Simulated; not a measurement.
# BGePH at 12 levels of theory: results, times and hardware

BGePH has 4 atoms, and is taken here as neutral and with spin multiplicity 2. A run at the CCSDT(Q)/cc-pVTZ level (121 basis functions) took 66 s, on one NVIDIA H100 GPU and 2 threads of an AMD EPYC 7R13 (Zen 3). Every run below took under five minutes.

Neighbour distances: Ge–P 2.04 Å, B–Ge 1.91 Å, B–H 1.18 Å. Single points, computed with an electronic-structure code.

| Method | Basis | Energy (hartree) | Correlation energy (hartree) | Dipole (D) | Wall time | Hardware | Notes |
| --- | --- | --- | --- | --- | --- | --- | --- |
| PBE | cc-pVTZ (121 functions) | −2443.22928 | – | – | 12 s | 1 × NVIDIA H100 + 2 threads, AMD EPYC 7R13 (Zen 3) | unrestricted |
| r²SCAN | cc-pVTZ (121 functions) | −2443.68707 | – | 1.84 | 20 s | 1 × NVIDIA H100 + 2 threads, AMD EPYC 7R13 (Zen 3) | unrestricted; also forces |
| HF | cc-pVTZ (121 functions) | −2441.31880 | – | – | 29 s | 1 thread, AMD EPYC 7R13 (Zen 3) | unrestricted |
| B3LYP | cc-pVTZ (121 functions) | −2443.80424 | – | – | 13 s | 1 × NVIDIA H100 + 2 threads, AMD EPYC 7R13 (Zen 3) | unrestricted |
| r²SCANh | cc-pVTZ (121 functions) | −2443.67368 | – | – | 15 s | 1 × NVIDIA H100 + 2 threads, AMD EPYC 7R13 (Zen 3) | unrestricted |
| ωB97M-V | cc-pVTZ (121 functions) | −2443.57531 | – | 2.18 | 30 s | 1 × NVIDIA H100 + 2 threads, AMD EPYC 7R13 (Zen 3) | unrestricted; also forces |
| B2PLYP | cc-pVTZ (121 functions) | −2443.16956 | – | – | 23 s | 1 × NVIDIA H100 + 2 threads, AMD EPYC 7R13 (Zen 3) | 20 frozen orbitals; unrestricted |
| MP2 | cc-pVDZ (64 functions) | −2441.47131 | −0.26612 | – | 9.5 s | 1 thread, Arm Neoverse V1 | 20 frozen orbitals; restricted open-shell; also forces |
| RPA@PBE | cc-pVTZ (121 functions) | −2441.83679 | −0.59054 | – | 31 s | 1 × NVIDIA H100 + 2 threads, AMD EPYC 7R13 (Zen 3) | 20 frozen orbitals; unrestricted |
| SC-NEVPT2(9,9) | cc-pVDZ (64 functions) | −2441.48139 | – | – | 23 s | 1 thread, Arm Neoverse V1 | frozen core; restricted open-shell |
| CCSD(T) | cc-pVTZ (121 functions) | −2441.67199 | −0.38002 | – | 28 s | 1 × NVIDIA H100 + 2 threads, AMD EPYC 7R13 (Zen 3) | 20 frozen orbitals; restricted open-shell; also forces |
| CCSDT(Q) | cc-pVTZ (121 functions) | −2441.67686 | −0.38488 | – | 66 s | 1 × NVIDIA H100 + 2 threads, AMD EPYC 7R13 (Zen 3) | 20 frozen orbitals; restricted open-shell |

No ratio to PBE/cc-pVTZ is drawn for the higher levels, because of different hardware or settings or searches for a lower state. ⟨S²⟩ of the unrestricted determinant reaches 1.70, against 0.75 for a pure spin state. CCSDT(Q)/cc-pVTZ lies 4.87 millihartree below CCSD(T)/cc-pVTZ. The T1 diagnostic reaches 0.061, so coupled cluster is less dependable here than usual.

The CCSDT(Q)/cc-pVTZ run was launched with `dft run in.yaml --threads 2 --pin off --events-out ev --progress --plain --max-ram 24576MiB --backend cuda --devices 0, --max-vram 18GiB`.

Each time is the wall time of a single run on a shared host, where other jobs can slow it. Other jobs may have used the GPU too. The program was a development build of December 2026, and later builds may differ in speed. Unless noted, its times include a search for a lower state from other starts. Results belong to these settings; their convergence is not shown here.
